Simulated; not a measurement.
# MgTe at 3 levels of theory: results, times and hardware

The system is a periodic cell of composition MgTe. A run at the HSE06 level (64 atoms, 1×1×1 shifted k mesh) took 80 s, on one NVIDIA GB300 GPU and 8 threads of an Arm Neoverse V2. Every run below took under five minutes.

Cell: 64 atoms, space group F-43m, edges of 12.878 Å, angles of 90°, 33.37 Å³ per atom. Single points with forces, populations and analysis of states, computed with an electronic-structure code. Settings: a 1×1×1 shifted k mesh; no spin polarisation; symmetry off. Hardware for each run: one NVIDIA GB300 GPU and 8 threads of an Arm Neoverse V2.
- PBEsol (plane waves to 420 eV with PAW; also stress): 12 s; gap 3.09 eV
- r²SCAN (plane waves to 500 eV with PAW): 16 s; gap 3.64 eV
- HSE06 (plane waves to 420 eV with PAW): 80 s; gap 3.99 eV

No ratio to PBEsol is drawn for r²SCAN or HSE06, since the runs differ in settings. From PBEsol to HSE06 the gap goes from 3.09 to 3.99 eV.

The HSE06 run was launched with `dft run in.yaml --threads 8 --pin off --max-ram 118750MiB --runs-dir r --events-out ev --progress --plain --backend cuda --devices 0,`.

Each time is the wall time of a single run on a host shared with other jobs, which makes it rough. Other jobs may have used the GPU too. The times of the program are those of a development build of December 2026. Gaps are read on the k mesh, which can miss the band edges. Results belong to these settings; their convergence is not shown here.
